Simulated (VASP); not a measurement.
How long does r²SCAN take for YGa?

The system is a crystal of composition YGa. A run at the r²SCAN level (2 atoms, 10×10×10 k mesh) took 2.5 min in VASP, with 1 MPI rank on an Intel Xeon Platinum 8481C (Sapphire Rapids). Every run below took under five minutes.

Cell: 2 atoms, space group Fm-3m, edges of 4.039 Å, angles of 60°, 23.30 Å³ per atom. Single points, computed with VASP 6.6.1. Settings: no spin polarisation.

Method     Basis                     k mesh    Gap (eV)  Pressure (GPa)  Wall time  Hardware                                                 Notes
revPBE-D4  PAW (Ga_d, Y_sv), 500 eV  6×6×6     none      6.3             15 s       1 MPI rank, Intel Xeon
r²SCAN     PAW (Ga_d, Y_sv), 550 eV  10×10×10  none      7.7             2.5 min    1 MPI rank, Intel Xeon Platinum 8481C (Sapphire Rapids)  also fields on a grid

No ratio is drawn from the two times, since the runs differ in hardware and settings. The time of r²SCAN includes a first step with PBE, which took 30 s.

Each step of the r²SCAN run was launched with:
    mpirun -np 1 vasp_std > vasp.out

Each time is the wall time of a single run on a shared host, where other jobs can slow it. Results belong to these settings; their convergence is not shown here.
